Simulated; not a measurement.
# The cost of calculations on InBGeH3Cl

InBGeH3Cl has 7 atoms, and is taken here as neutral and with spin multiplicity 1. A run at the r²SCAN-D4/def2-SVP level (105 basis functions) needed 2.1 s, on 2 threads of an Arm Neoverse V1. Every run below took under ten seconds.

Neighbour distances include: In–Ge 2.89 Å, In–Cl 2.85 Å, Ge–Cl 2.41 Å, B–Cl 1.89 Å. Single points, computed with an electronic-structure code. Each run used 2 threads of an Arm Neoverse V1.
- r²SCAN-D4 (def2-SVP, 105 functions; no search from other starts; core potential): 2.1 s; energy −2753.58452 hartree
- HF (STO-3G, 62 functions): 0.79 s; energy −8215.26300 hartree

No cost ratio is given, since the runs differ in settings.

The r²SCAN-D4/def2-SVP run was launched with `dft run input.yaml --threads 2 --pin off --max-ram 4350MiB --events-out events.jsonl --progress --plain --runs-dir runs`.

Times are wall-clock times, each measured once on a shared host, where other jobs can slow it. The times of the program are those of a development build of December 2026. Unless noted, its times include a search for a lower state from other starts. The results hold for the settings shown, and need not be converged.
